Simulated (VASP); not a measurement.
# BN (F-43m) in VASP: a series of runs, part 2 of 2

VASP 6.6.1. Earlier steps stand in the parts before.

**3. Elastic constants, PBE**

This run uses another cell than the first one, of 5.49 Å³/atom, 0.904 times its volume.

Contents of INCAR:

```
SYSTEM = BN
PREC     = Accurate       ! precision mode
ENCUT    = 600            ! plane-wave cutoff, eV
EDIFF    = 1E-8           ! SCF threshold, eV
ISMEAR   = 0              ! smearing method
SIGMA    = 0.01           ! smearing width, eV
LREAL    = .FALSE.        ! projectors in reciprocal space
LASPH    = .TRUE.         ! aspherical terms in the spheres
NELM     = 100            ! most SCF steps
ALGO     = Normal         ! electronic algorithm
ISIF     = 3              ! what is computed and relaxed
LWAVE    = .FALSE.        ! write WAVECAR
LCHARG   = .FALSE.        ! write CHGCAR
GGA      = PE             ! functional
NBANDS   = 11             ! bands
IBRION   = 6              ! ionic algorithm
NFREE    = 2            
POTIM    = 0.015          ! step
NSW      = 1              ! ionic steps
```

Contents of KPOINTS:

```
regular mesh
0
G
  12 12 12
  0 0 0
```

Contents of POSCAR:

```
BN
1.0
    0.0000000000      1.7639667607      1.7639667607
    1.7639667607      0.0000000000      1.7639667607
    1.7639667607      1.7639667607      0.0000000000
B N
1 1
Direct
    0.0000000000      0.0000000000      0.0000000000
    0.7500000000      0.7500000000      0.7500000000
```

Potentials or basis: VASP PAW PBE potentials, release 64 (B, N).

The run is started by

```console
cat potpaw_PBE.64/B/POTCAR potpaw_PBE.64/N/POTCAR > POTCAR
mpirun -np 1 vasp_std > vasp.out
```

OUTCAR:

```text
SYSTEM = BN
   PREC = Accurate
   ENCUT = 600
   EDIFF = 1E-8
   ISMEAR = 0
   LREAL = .FALSE.
   LASPH = .TRUE.
   NELM = 100
   ISIF = 3
   GGA = PE
   IBRION = 6
   NFREE = 2
   POTIM = 0.015
   NSW = 1

 ion  position               nearest neighbor table
   1  0.000  0.000  0.000-   2 1.53   2 1.53   2 1.53   2 1.53
   2  0.750  0.750  0.750-   1 1.53   1 1.53   1 1.53   1 1.53

  LATTYP: Found a face centered cubic cell.
 ALAT       =     3.5279335214

  Lattice vectors:

 A1 = (   0.0000000000,   1.7639667607,   1.7639667607)
 A2 = (   1.7639667607,   0.0000000000,   1.7639667607)
 A3 = (   1.7639667607,   1.7639667607,   0.0000000000)

Analysis of symmetry for initial positions (statically):
=====================================================================
 Subroutine PRICEL returns:
 Original cell was already a primitive cell.

 Routine SETGRP: Setting up the symmetry group for a
 face centered cubic supercell.

 Subroutine GETGRP returns: Found 24 space group operations
 (whereof 24 operations were pure point group operations)
 out of a pool of 48 trial point group operations.

The static configuration has the point symmetry T_d .

Analysis of symmetry for dynamics (positions and initial velocities):
[... 704 lines left out ...]
  -------------------------------------------------------------------------------------
  Total        2.4138834      2.4179336      2.4179336      0.0000000     -0.0855373      0.0000000
  in kB      352.3105835    352.9017161    352.9017161      0.0000000    -12.4843171      0.0000000
  external PRESSURE =     352.7046719 kB  Pullay stress =       0.0000000 kB
[... 17 lines left out ...]
  FREE ENERGIE OF THE ION-ELECTRON SYSTEM (eV)
  ---------------------------------------------------
  free  energy   TOTEN  =       -17.3527355556 eV

  energy  without entropy=      -17.3527355556  energy(sigma->0) =      -17.35273556

 INTERNAL STRAIN TENSORS FROM STRAINED CELLS
 ============================================

 INTERNAL STRAIN TENSOR FOR ION    1 for displacements in x,y,z  (eV/Angst):
          X           Y           Z          XY          YZ          ZX
  --------------------------------------------------------------------------------
  x    -0.00000     0.00000    -0.00000    -0.00000    -5.70290     0.00000
  y    -0.00000    -0.00000    -0.00000     0.00000     0.00000    -5.70322
  z    -0.00000     0.00000     0.00000    -5.70271    -0.00000     0.00000

 INTERNAL STRAIN TENSORS FROM DISPLACED ATOMS
 ============================================

 INTERNAL STRAIN TENSOR FOR ION    1 for displacements in x,y,z  (eV/Angst):
          X           Y           Z          XY          YZ          ZX
  --------------------------------------------------------------------------------
  x    -0.00000     0.00000     0.00000     0.00000    -5.70118     0.00000
  y     0.00000     0.00000     0.00000     0.00000     0.00000    -5.70118
  z     0.00000     0.00000    -0.00000    -5.70118     0.00000     0.00000

 INTERNAL STRAIN TENSOR FOR ION    2 for displacements in x,y,z  (eV/Angst):
          X           Y           Z          XY          YZ          ZX
  --------------------------------------------------------------------------------
  x     0.00000     0.00000     0.00000     0.00000     5.70278     0.00000
  y     0.00000     0.00000     0.00000     0.00000     0.00000     5.70278
  z     0.00000     0.00000     0.00000     5.70278     0.00000     0.00000

 Eigenvectors and eigenvalues of the dynamical matrix
 ----------------------------------------------------

   1 f  =   34.026362 THz   213.793937 2PiTHz 1134.997260 cm-1   140.721662 meV
             X         Y         Z           dx          dy          dz
      0.000000  0.000000  0.000000    -0.751221    0.000000   -0.000000
      2.645950  2.645950  2.645950     0.660050    0.000000   -0.000000
[... 21 lines left out ...]
   6 f/i=    0.001725 THz     0.010839 2PiTHz    0.057543 cm-1     0.007134 meV
             X         Y         Z           dx          dy          dz
      0.000000  0.000000  0.000000     0.000000   -0.324397   -0.574833
      2.645950  2.645950  2.645950    -0.000000   -0.369206   -0.654233

--------------------------------------------------------------------------------------------------------

 ELASTIC MODULI CONTR FROM IONIC RELAXATION (kBar)
 Direction    XX          YY          ZZ          XY          YZ          ZX
 --------------------------------------------------------------------------------
 XX          -0.0000      0.0000     -0.0000     -0.0000     -0.0000     -0.0000
 YY           0.0000     -0.0000     -0.0000     -0.0000      0.0000      0.0000
 ZZ          -0.0000     -0.0000     -0.0000     -0.0000     -0.0000      0.0000
 XY          -0.0000     -0.0000     -0.0000   -164.2003     -0.0000      0.0000
 YZ          -0.0000      0.0000     -0.0000     -0.0000   -164.2003     -0.0000
 ZX          -0.0000      0.0000      0.0000      0.0000     -0.0000   -164.2003
 --------------------------------------------------------------------------------

 TOTAL ELASTIC MODULI (kBar)
 Direction    XX          YY          ZZ          XY          YZ          ZX
 --------------------------------------------------------------------------------
 XX        8993.2832   2431.1670   2431.1670     -0.0000      0.0000     -0.0000
 YY        2431.1670   8993.2832   2431.1670     -0.0000      0.0000     -0.0000
 ZZ        2431.1670   2431.1670   8993.2832      0.0000     -0.0000      0.0000
 XY          -0.0000     -0.0000      0.0000   5322.1902     -0.0000      0.0000
 YZ           0.0000      0.0000     -0.0000     -0.0000   5322.1902     -0.0000
 ZX          -0.0000     -0.0000      0.0000      0.0000     -0.0000   5322.1902
 --------------------------------------------------------------------------------
```

Run time: 4.1 min. Hardware: 1 thread of Intel Xeon Platinum 8488C (Sapphire Rapids), shared host; peak memory 0.24 GiB.

What came out:

```yaml
Elastic_constants_C11_C12_C44: 935, 278, 532 GPa
Voigt_bulk_modulus: 497 GPa
Highest_phonon_frequency_at_Γ_LO-TO_splitting_left_out: 1135 cm⁻¹
```

Phonon frequencies in cm⁻¹ (negative: imaginary):
| q point | frequencies |
| --- | --- |
| (0.000, 0.000, 0.000) | 0 0 0 1135 1135 1135 |

Elastic tensor in Voigt notation (GPa, in the Cartesian axes of the cell as first typed):
```
935 278 278   0   0   0
278 935 278   0   0   0
278 278 935   0   0   0
  0   0   0 532   0   0
  0   0   0   0 532   0
  0   0   0   0   0 532
```

Clamped-ion elastic tensor (GPa):
```
935 278 278   0   0   0
278 935 278   0   0   0
278 278 935   0   0   0
  0   0   0 549   0   0
  0   0   0   0 549   0
  0   0   0   0   0 549
```

Note on the elastic constants: the cell is under a pressure of 35.2 GPa, the mean of the first three numbers on the first "in kB" line of OUTCAR. That line isn't among those quoted here. By convention, VASP's IBRION = 6 tables give the curvature of the energy in logarithmic strain, while the moduli and stability follow from the slopes of stress against strain. In a stressed cell the two differ by the pressure in the nine constants of the upper-left block (C11, C12, …, C33). So 35.2 GPa was added to those nine, and the others, such as C44, are unchanged. That makes C11 935 GPa in place of 899, and the Voigt bulk modulus 497 GPa in place of 462. The table in the OUTCAR excerpt is as VASP printed it.

Caveat: the cell is under stress, which shifts elastic constants.

**4. Phonons, PBE**

This run uses another cell than the first one, of 6.00 Å³/atom, 0.988 times its volume.

Contents of INCAR:

```
SYSTEM = BN
ALGO     = Normal         ! electronic algorithm
EDIFF    = 1E-8           ! SCF threshold, eV
ENCUT    = 520            ! plane-wave cutoff, eV
GGA      = PE             ! functional
IBRION   = 8              ! ionic algorithm
ISIF     = 2              ! what is computed and relaxed
ISMEAR   = 0              ! smearing method
LASPH    = .TRUE.         ! aspherical terms in the spheres
LCHARG   = .FALSE.        ! write CHGCAR
LEPSILON = .TRUE.         ! dielectric tensor by DFPT
LREAL    = .FALSE.        ! projectors in reciprocal space
LWAVE    = .FALSE.        ! write WAVECAR
NELM     = 60             ! most SCF steps
NSW      = 1              ! ionic steps
PREC     = Accurate       ! precision mode
SIGMA    = 0.01           ! smearing width, eV
```

Contents of KPOINTS:

```
k-points
0
G
  12 12 12
  0 0 0
```

Contents of POSCAR:

```
BN
1.0
    0.0000000000      1.8172984451      1.8172984451
    1.8172984451      0.0000000000      1.8172984451
    1.8172984451      1.8172984451      0.0000000000
B N
1 1
Direct
    0.0000000000      0.0000000000      0.0000000000
    0.7500000000      0.7500000000      0.7500000000
```

Potentials or basis: VASP PAW PBE potentials, release 64 (B, N).

The run is started by

```console
cat potpaw_PBE.64/B/POTCAR potpaw_PBE.64/N/POTCAR > POTCAR
mpirun -np 1 vasp_std > vasp.out
```

OUTCAR:

```text
SYSTEM = BN
   EDIFF = 1E-8
   ENCUT = 520
   GGA = PE
   IBRION = 8
   ISIF = 2
   ISMEAR = 0
   LASPH = .TRUE.
   LEPSILON = .TRUE.
   LREAL = .FALSE.
   NELM = 60
   NSW = 1
   PREC = Accurate

 ion  position               nearest neighbor table
   1  0.000  0.000  0.000-   2 1.57   2 1.57   2 1.57   2 1.57
   2  0.750  0.750  0.750-   1 1.57   1 1.57   1 1.57   1 1.57
[... 596 lines left out ...]
      0.000000  0.000000  0.000000     0.000000    0.751205    0.000000
      2.725948  2.725948  2.725948     0.000000   -0.660069    0.000000
[... 21 lines left out ...]
   6 f/i=    0.000792 THz     0.004979 2PiTHz    0.026430 cm-1     0.003277 meV
             X         Y         Z           dx          dy          dz
      0.000000  0.000000  0.000000     0.000000    0.000000   -0.660069
      2.725948  2.725948  2.725948     0.000000    0.000000   -0.751205

--------------------------------------------------------------------------------------------------------

 MACROSCOPIC STATIC DIELECTRIC TENSOR IONIC CONTRIBUTION
 ------------------------------------------------------
           2.373541    -0.000000    -0.000000
          -0.000000     2.373541    -0.000000
          -0.000000    -0.000000     2.373541
 ------------------------------------------------------

 ELASTIC MODULI CONTR FROM IONIC RELAXATION (kBar)
 Direction    XX          YY          ZZ          XY          YZ          ZX
 --------------------------------------------------------------------------------
 XX          -0.0000      0.0000      0.0000      0.0000     -0.0000     -0.0000
 YY           0.0000     -0.0000      0.0000      0.0000      0.0000      0.0000
 ZZ           0.0000      0.0000     -0.0000     -0.0000      0.0000     -0.0000
 XY           0.0000      0.0000     -0.0000     -5.5454      0.0000      0.0000
 YZ          -0.0000      0.0000      0.0000      0.0000     -5.5454     -0.0000
 ZX          -0.0000      0.0000     -0.0000      0.0000     -0.0000     -5.5454
 --------------------------------------------------------------------------------

 PIEZOELECTRIC TENSOR IONIC CONTR  for field in x, y, z        (C/m^2)
          XX          YY          ZZ          XY          YZ          ZX
  --------------------------------------------------------------------------------
  x    -0.00000     0.00000     0.00000     0.00000    -0.10795     0.00000
  y    -0.00000     0.00000    -0.00000     0.00000     0.00000    -0.10795
  z     0.00000     0.00000    -0.00000    -0.10795     0.00000     0.00000
```

OSZICAR:

```text
N       E                     dE             d eps       ncg     rms          rms(c)
DAV:   1     0.857523965281E+01    0.85752E+01   -0.52846E+03  1216   0.997E+02
DAV:   2    -0.181886303349E+02   -0.26764E+02   -0.25970E+02  1576   0.170E+02
DAV:   3    -0.183905175333E+02   -0.20189E+00   -0.20189E+00  1360   0.187E+01
DAV:   4    -0.183907206791E+02   -0.20315E-03   -0.20315E-03  1560   0.497E-01
[... 139 lines left out ...]
RMM:   7    -0.230573724058E+00    0.54949E-05   -0.59974E-08  7368   0.924E-04    0.679E-05
RMM:   8    -0.230574213792E+00   -0.48973E-06   -0.11260E-08  6751   0.100E-04    0.324E-05
RMM:   9    -0.230574106768E+00    0.10702E-06    0.12214E-09  7599   0.595E-05    0.247E-06
RMM:  10    -0.230574101353E+00    0.54154E-08    0.46614E-10  6803   0.402E-06    0.993E-07
 Linear response finished
```

It took 4.1 min on 1 thread of Intel Xeon 8259CL, shared host; peak memory 0.19 GiB.

Results:

| Item | Value |
| --- | --- |
| Electronic dielectric tensor (diagonal) | 4.62 |
| Born charges (mean of the diagonal) | B +1.92; N -1.92 e |
| Highest phonon frequency at Γ, LO-TO splitting left out | 1019 cm⁻¹ |

Phonon frequencies in cm⁻¹ (negative: imaginary):
| q point | frequencies |
| --- | --- |
| (0.000, 0.000, 0.000) | 0 0 0 1019 1019 1019 |

Electronic dielectric tensor:
```
4.62 0.00 0.00
0.00 4.62 0.00
0.00 0.00 4.62
```

Born effective charge tensors (e):
atom 1, B
```
1.92 0.00 0.00
0.00 1.92 0.00
0.00 0.00 1.92
```
atom 2, N
```
-1.92  0.00  0.00
 0.00 -1.92  0.00
 0.00  0.00 -1.92
```

Caveat: the atoms weren't relaxed first, which shifts response properties.
